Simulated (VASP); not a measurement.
# NdSb: results and run times by method

The system is a crystal of composition NdSb. A run at the r²SCAN level (2 atoms, 8×8×10 k mesh) finished in 19 min in VASP, with 1 MPI rank on an Intel Xeon 6975P-C (Granite Rapids).

Cell: 2 atoms, space group P4/mmm, edges of 4.109, 4.109 and 3.451 Å, angles of 90°, 29.14 Å³ per atom. Single points with forces, stress and populations, computed with VASP 6.6.1. Settings: spin-polarised.
- PBE (plane waves to 520 eV with PAW (Nd, Sb); 7×7×8 mesh): 4.2 min with 1 MPI rank on an AMD EPYC 7R43 (Zen 3); no gap, pressure 0.2 GPa, net moment 3.70 μB
- r²SCAN (plane waves to 900 eV with PAW (Nd, Sb); 8×8×10 mesh): 19 min with 1 MPI rank on an Intel Xeon 6975P-C (Granite Rapids); no gap, pressure 1.3 GPa, net moment 3.63 μB

No ratio is drawn from the two times, since the runs differ in hardware and settings.

The r²SCAN run was launched with `mpirun -np 1 vasp_std > vasp.out`.

Each time is the wall time of a single run on a shared host, where other jobs can slow it. Some runs may not have reached the lowest state. Results belong to these settings; their convergence is not shown here.
